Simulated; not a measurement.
# What PBE and r²SCAN cost for Zn3As2

The system is a periodic cell of composition Zn3As2. A run at the r²SCAN level (40 atoms, 4×4×3 k mesh) finished in 2.0 min, on 4 threads of an Intel Xeon Platinum 8488C (Sapphire Rapids). Every run below took under five minutes.

Cell: 40 atoms, space group P4_2/nmc, edges of 8.316, 8.316 and 11.760 Å, angles of 90°, 20.33 Å³ per atom. Single points with forces, stress, populations, fields on a grid and field gradients, run with an electronic-structure code. Settings: a 4×4×3 k mesh; no spin polarisation. Each run used 4 threads of an Intel Xeon Platinum 8488C (Sapphire Rapids).
- PBE (plane waves to 420 eV with PAW): 81 s; no gap, pressure 2.3 GPa, largest force 0.006 eV/Å
- r²SCAN (plane waves to 500 eV with PAW): 2.0 min; gap 0.18 eV, pressure −0.4 GPa, largest force 0.068 eV/Å

No cost ratio is given, since the runs differ in settings.

The r²SCAN run was launched with `dft run input.yaml --threads 4 --pin off --max-ram 8192MiB --backend cpu --events-out ev --progress --plain --runs-dir out`.

Each time is the wall time of a single run on a host shared with other jobs, which makes it rough. The program was a development build of December 2026, and later builds may differ in speed. Gaps are read on the k mesh, which can miss the band edges. Results belong to these settings; their convergence is not shown here.
